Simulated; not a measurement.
# The cost of calculations on TaO3

TaO3 has 4 atoms, and is taken here with a charge of −1 and with spin multiplicity 3, which need not be its ground state. A run at the RPA@PBE/def2-TZVPD level (163 basis functions) finished in 5.5 s, on 4 threads of an Arm Neoverse V1, building on an earlier run.

Neighbour distances: Ta–O 1.76 to 1.97 Å, O–O 1.46 Å. Single points, computed with an electronic-structure code. Settings: def2-TZVPD (163 functions); unrestricted; no search from other starts; core potential; started from an earlier run. Each one ran with 4 threads of an Arm Neoverse V1.

| Method | Energy (hartree) | Correlation energy (hartree) | Wall time | Notes |
| --- | --- | --- | --- | --- |
| PBE-D4 | −282.65248 | – | 2.4 s |  |
| revPBE-D4 | −282.84408 | – | 2.4 s |  |
| r²SCAN-D4 | −282.75875 | – | 7.0 s |  |
| B3LYP-D4 | −282.84845 | – | 4.2 s |  |
| PBE0-D4 | −282.57559 | – | 3.5 s |  |
| ωB97M-V | −282.67544 | – | 29 s |  |
| RPA@PBE | −282.54545 | −1.54698 | 5.5 s | 3 frozen orbitals |

No ratio to PBE-D4 is drawn for the higher levels, because of a start from an earlier run. The highest filled level lies above zero in at least one run, where the extra charge is then held only by the finite basis.

The RPA@PBE run was launched with `dft run in.yaml --threads 4 --pin off --events-out ev --progress --plain --max-ram 3916MiB`.

Each time is the wall time of a single run on a host shared with other jobs, which makes it rough. The program was a development build of December 2026, and later builds may differ in speed. Results belong to these settings; their convergence is not shown here.
